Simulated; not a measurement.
# NiNH13O5 at 6 levels of theory: results, times and hardware

NiNH13O5 has 20 atoms, and is taken here with a charge of +3 and with spin multiplicity 4, which need not be its ground state. A run at the B2PLYP/def2-TZVP level (309 basis functions) needed 6.5 s, on one NVIDIA H100 GPU and 2 threads of an AMD EPYC 7R13 (Zen 3), building on an earlier run. Every run below took under a minute.

Neighbour distances: Ni–O 2.07 to 2.08 Å, Ni–N 2.07 Å, O–H 0.97 Å, N–H 1.03 Å. Single points, computed with an electronic-structure code. Settings: def2-TZVP (309 functions); unrestricted; no search from other starts. Hardware for each run: one NVIDIA H100 GPU and 2 threads of an AMD EPYC 7R13 (Zen 3).

| Method | Energy (hartree) | Wall time | Notes |
| --- | --- | --- | --- |
| PBE-D4 | −1945.41292 | 4.0 s | started from an earlier run |
| B97M-V | −1945.66931 | 10 s | started from an earlier run |
| r²SCAN-D4 | −1945.90177 | 10 s | started from an earlier run |
| HSE06-D4 | −1945.37665 | 6.5 s | started from an earlier run |
| PBE0-D4 | −1945.40169 | 8.1 s |  |
| B2PLYP | −1945.56195 | 6.5 s | 11 frozen orbitals; started from an earlier run |

No ratio to PBE-D4 is drawn for the higher levels, because of different settings or a start from an earlier run.

The B2PLYP run was launched with `dft run in.yaml --threads 2 --pin off --events-out ev --progress --plain --max-ram 22528MiB --backend cuda --devices 0, --max-vram 18GiB`.

Each time is the wall time of a single run on a shared host, where other jobs can slow it. Other jobs may have used the GPU too. The times of the program are those of a development build of December 2026. The results hold for the settings shown, and need not be converged.
